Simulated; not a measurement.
# Sr2S2: results and run times by method

Sr2S2 has 4 atoms, and is taken here as neutral and with spin multiplicity 1. A run at the CCSD(T)/def2-TZVPP level (164 basis functions) needed 29 s, on 4 threads of an Arm Neoverse V2, building on an earlier run. Every run below took under a minute.

Neighbour distances: Sr–Sr 3.63 Å, Sr–S 2.68 Å. Single points, computed with an electronic-structure code. Settings: no search from other starts. Hardware for each run: 4 threads of an Arm Neoverse V2.

| Method | Basis | Energy (hartree) | Correlation energy (hartree) | HOMO–LUMO gap (eV) | Dipole (D) | Wall time | Notes |
| --- | --- | --- | --- | --- | --- | --- | --- |
| PBE-D4 | def2-TZVP (140 functions) | −857.68540 | – | 2.10 | – | 1.4 s | core potential; started from an earlier run |
| revPBE-D4 | def2-TZVP (140 functions) | −857.93512 | – | 2.08 | – | 1.3 s | core potential; started from an earlier run |
| B97M-V | def2-TZVP (140 functions) | −857.85240 | – | 2.24 | – | 5.5 s | core potential; started from an earlier run |
| r²SCAN-D4 | def2-TZVP (140 functions) | −858.00017 | – | 2.70 | 0.03 | 3.6 s | core potential; started from an earlier run; also forces |
| HF | STO-3G (62 functions) | −6984.58586 | – | 6.82 | – | 0.25 s |  |
| HSE06-D4 | def2-TZVP (140 functions) | −857.71680 | – | 2.84 | – | 1.6 s | core potential; started from an earlier run |
| PBE0-D4 | def2-TZVP (140 functions) | −857.73362 | – | 3.53 | – | 1.6 s | core potential; started from an earlier run |
| ωB97M-V | def2-TZVP (140 functions) | −857.84982 | – | 6.23 | – | 6.0 s | core potential; started from an earlier run |
| PBE-QIDH | def2-TZVP (140 functions) | −857.44394 | – | – | – | 3.0 s | 10 frozen orbitals; core potential; started from an earlier run |
| MP2 | def2-TZVP (140 functions) | −856.65642 | −0.67622 | – | – | 0.90 s | 10 frozen orbitals; core potential; started from an earlier run |
| RPA@PBE | def2-TZVP (140 functions) | −856.99100 | −1.05998 | – | – | 2.4 s | 10 frozen orbitals; core potential; started from an earlier run |
| CCSD(T) | def2-TZVPP (164 functions) | −856.82636 | −0.84419 | – | – | 29 s | 10 frozen orbitals; core potential; started from an earlier run |

No ratio to PBE-D4/def2-TZVP is drawn for the higher levels, because of different settings or a start from an earlier run.

The CCSD(T)/def2-TZVPP run was launched with `dft run in.yaml --threads 4 --pin off --events-out ev --progress --plain --max-ram 3916MiB`.

Times are wall-clock times, each measured once on a shared host, where other jobs can slow it. The program was a development build of December 2026, and later builds may differ in speed. The results hold for the settings shown, and need not be converged.
